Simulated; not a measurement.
# CaHg2 at 2 levels of theory: results, times and hardware

The system is a crystal of composition CaHg2. A relaxation of cell and atoms at the r²SCAN level (3 atoms, 12×12×14 k mesh) needed 88 s, on 1 thread of an Intel Xeon Platinum 8488C (Sapphire Rapids). Every run below took under five minutes.

Starting cell: 3 atoms, space group P6/mmm, edges of 4.950, 4.950 and 3.582 Å, angles of 90°, 90° and 120°, 25.34 Å³ per atom. Relaxations of cell and atoms, computed with an electronic-structure code. Settings: a 12×12×14 k mesh; no spin polarisation.

| Method | Basis | Relaxed volume (Å³/atom) | Gap (eV) | Wall time | Hardware | Notes |
| --- | --- | --- | --- | --- | --- | --- |
| PBE | PAW, 420 eV | 26.26 | none | 1.8 min | 1 thread, Intel Xeon Platinum 8259CL (Cascade Lake) | also fields on a grid |
| r²SCAN | PAW, 500 eV | 25.22 | none | 88 s | 1 thread, Intel Xeon Platinum 8488C (Sapphire Rapids) |  |

No ratio is drawn from the two times, since the runs differ in hardware and settings.

The r²SCAN run was launched with `dft run input.yaml --threads 1 --pin off --max-ram 2560MiB --backend cpu --events-out ev --progress --plain --runs-dir out`.

Each time is the wall time of a single run on a host shared with other jobs, which makes it rough. The times of the program are those of a development build of December 2026. Results belong to these settings; their convergence is not shown here.
